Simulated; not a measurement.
# CH4B2S at 3 levels of theory: results, times and hardware

CH4B2S (SMILES BCB=S) has 8 atoms, and is taken here as neutral and with spin multiplicity 1. A run at the CCSD(T)/def2-TZVP level (154 basis functions) needed 31 s, on 2 threads of an Intel Xeon at 2.5 GHz (Skylake/Cascade Lake). Every run below took under a minute.

Neighbour distances: B–S 1.62 Å, B–C 1.52 to 1.56 Å, C–H 1.10 Å, B–H 1.20 Å. Single points, run with an electronic-structure code. Each run used 2 threads of an Intel Xeon at 2.5 GHz (Skylake/Cascade Lake).
- PBE0 (def2-TZVPD, 193 functions; also forces): 9.0 s; energy −488.19334 hartree, HOMO–LUMO gap 5.92 eV, dipole 2.55 D
- CCSD(T) (def2-TZVP, 154 functions; 8 frozen orbitals): 31 s; energy −487.74503 hartree, correlation energy −0.58627 hartree

No cost ratio is given, since the runs differ in settings.

Another geometry was used too. Neighbour distances: B–S 1.60 Å, B–C 1.54 to 1.58 Å, C–H 1.10 Å, B–H 1.17 Å. Single point, computed with an electronic-structure code. Settings: def2-SVP (80 functions); no search from other starts. r²SCAN-D4 took 2.4 s on 2 threads of an Intel Xeon at 2.5 GHz (Skylake/Cascade Lake). Result: energy −488.13201 hartree, HOMO–LUMO gap 4.52 eV.

The CCSD(T)/def2-TZVP run was launched with `dft run input.yaml --threads 2 --pin off --max-ram 4350MiB --events-out events.jsonl --progress --plain --runs-dir runs`.

Each time is the wall time of a single run on a host shared with other jobs, which makes it rough. The times of the program are those of a development build of December 2026. Unless noted, its times include a search for a lower state from other starts. The results hold for the settings shown, and need not be converged.
